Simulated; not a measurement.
# What HF and r²SCAN cost for CH7MgNSn

CH7MgNSn has 11 atoms, and is taken here as neutral and with spin multiplicity 1. A run at the r²SCAN-D4/def2-SVP level (107 basis functions) finished in 2.4 s, on 2 threads of an Arm Neoverse V1. Every run below took under ten seconds.

Neighbour distances include: Mg–Sn 3.13 Å, Sn–C 2.30 Å, Mg–N 2.13 Å, Mg–C 2.58 Å. Single points, computed with an electronic-structure code. Each one ran with 2 threads of an Arm Neoverse V1.

| Method | Basis | Energy (hartree) | Wall time | Notes |
| --- | --- | --- | --- | --- |
| r²SCAN-D4 | def2-SVP (107 functions) | −511.27376 | 2.4 s | no search from other starts; core potential |
| HF | STO-3G (53 functions) | −6255.59980 | 0.42 s |  |

No ratio is drawn from the two times, since the runs differ in settings.

The r²SCAN-D4/def2-SVP run was launched with `dft run input.yaml --threads 2 --pin off --max-ram 4350MiB --events-out events.jsonl --progress --plain --runs-dir runs`.

Each time is the wall time of a single run on a shared host, where other jobs can slow it. The times of the program are those of a development build of December 2026. Unless noted, its times include a search for a lower state from other starts. Results belong to these settings; their convergence is not shown here.
